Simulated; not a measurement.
# Timings for SnGeSiH4: HF and r²SCAN

SnGeSiH4 (SMILES [SiH2]1[Ge][SnH2]1) has 7 atoms, and is taken here as neutral and with spin multiplicity 1. A run at the r²SCAN-D4/def2-SVP level (96 basis functions) took 1.8 s, on 2 threads of an Intel Xeon Platinum 8259CL (Cascade Lake). Every run below took under ten seconds.

Neighbour distances include: Sn–Ge 3.05 Å, Sn–Si 2.57 Å, Ge–Si 2.42 Å, Sn–H 2.09 to 2.11 Å. Single points, computed with an electronic-structure code. Each one ran with 2 threads of an Intel Xeon Platinum 8259CL (Cascade Lake).

| Method | Basis | Energy (hartree) | HOMO–LUMO gap (eV) | Wall time | Notes |
| --- | --- | --- | --- | --- | --- |
| r²SCAN-D4 | def2-SVP (96 functions) | −2582.85735 | 1.84 | 1.8 s | no search from other starts; core potential |
| HF | STO-3G (58 functions) | −8302.84914 | – | 0.76 s |  |

No cost ratio is given, since the runs differ in settings.

The r²SCAN-D4/def2-SVP run was launched with `dft run input.yaml --threads 2 --pin off --max-ram 4350MiB --events-out events.jsonl --progress --plain --runs-dir runs`.

Times are wall-clock times, each measured once on a shared host, where other jobs can slow it. The times of the program are those of a development build of December 2026. Unless noted, its times include a search for a lower state from other starts. The results hold for the settings shown, and need not be converged.
